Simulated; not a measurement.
C5H8NO2 at 3 levels of theory: results, times and hardware

C5H8NO2 (SMILES [NH3+]Cc1ccc(O)o1) has 16 atoms, and is taken here with a charge of +1 and with spin multiplicity 1. A run at the CCSD(T)/def2-SVP level (152 basis functions) finished in 49 s, on 4 threads of an Arm Neoverse V1. Every run below took under a minute.

Neighbour distances include: C–O 1.32 to 1.38 Å, C–N 1.56 Å, C–C 1.37 to 1.46 Å, O–H 0.97 Å. Single points, run with an electronic-structure code. Hardware for each run: 4 threads of an Arm Neoverse V1.

Method   Basis                       Energy (hartree)  Correlation energy (hartree)  Wall time  Notes
MP2      def2-TZVPP (360 functions)  −399.55530        −1.47371                      13 s       8 frozen orbitals
CCSD(T)  def2-SVP (152 functions)    −398.90849        −1.28614                      49 s       8 frozen orbitals

No cost ratio is given, since the runs differ in settings.

Another geometry was used too. Neighbour distances include: C–O 1.33 to 1.38 Å, C–N 1.51 Å, C–C 1.36 to 1.48 Å, O–H 0.96 Å. Single point, computed with an electronic-structure code. Settings: def2-SVP (152 functions); no search from other starts. r²SCAN-D4 took 2.1 s on 4 threads of an Arm Neoverse V1. Result: energy −399.76921 hartree.

The CCSD(T)/def2-SVP run was launched with:
    dft run input.yaml --threads 4 --pin off --max-ram 7830MiB --events-out events.jsonl --progress --plain --runs-dir runs

Each time is the wall time of a single run on a host shared with other jobs, which makes it rough. The program was a development build of December 2026, and later builds may differ in speed. Unless noted, its times include a search for a lower state from other starts. The results hold for the settings shown, and need not be converged.
